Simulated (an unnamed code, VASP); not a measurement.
# Timings for W18SbS35: PBE, PBE0 and more

The system is a supercell of composition W18SbS35 with a charge of +1 per cell. A run at the PBE0 level (54 atoms, 1×1×1 shifted k mesh) finished in 9.1 min in VASP, on one NVIDIA H100 GPU and 4 MPI ranks on an AMD EPYC 7R13 (Zen 3).

Cell: 54 atoms, edges of 9.381, 9.381 and 12.165 Å, angles of 90°, 90° and 120°, 17.17 Å³ per atom. Single points with forces, stress and fields on a grid, computed with VASP 6.6.1. Settings: plane waves to 400 eV with PAW (S, Sb, W_sv); a 1×1×1 shifted k mesh; no spin polarisation; symmetry off.
- PBE: 5.5 min with 1 MPI rank on an Intel Xeon Platinum 8375C (Ice Lake); largest force 0.027 eV/Å
- PBE0 (PRECFOCK = Fast): 9.1 min on one NVIDIA H100 GPU and 4 MPI ranks on an AMD EPYC 7R13 (Zen 3); largest force 0.607 eV/Å

No ratio is drawn from the two times, since the runs differ in hardware and settings. The time of PBE0 includes a first step with PBE, which took 2.8 min. A busy host probably lengthened the run of PBE0.

Cell: 54 atoms, edges of 9.381, 9.381 and 12.165 Å, angles of 90°, 90° and 120°, 17.17 Å³ per atom. Its atoms' positions may differ from those above. Single points with forces, computed with the unnamed code. Settings: a 1×1×1 shifted k mesh; spin-polarised; total moment held. Each one ran with one NVIDIA H100 GPU and 2 threads of an AMD EPYC 7R13 (Zen 3).
- PBE (plane waves to 550 eV with PAW (an earlier set)): gap 0.11 eV, largest force 0.011 eV/Å, net moment 2.00 μB
- r²SCAN (plane waves to 500 eV with PAW (an earlier set)): gap 0.28 eV, largest force 0.318 eV/Å, net moment 2.00 μB

Each step of the PBE0 run was launched with `mpirun -np 4 vasp_std > vasp.out`.

Times are wall-clock times, each measured once on a host shared with other jobs, which makes it rough. Other jobs may have used the GPU too. The unnamed code was a development build of December 2026. Gaps lie between the cell's highest filled and lowest empty level on the k mesh. The 1×1×1 mesh is coarse, and a denser one would cost more. The results hold for the settings shown, and need not be converged.
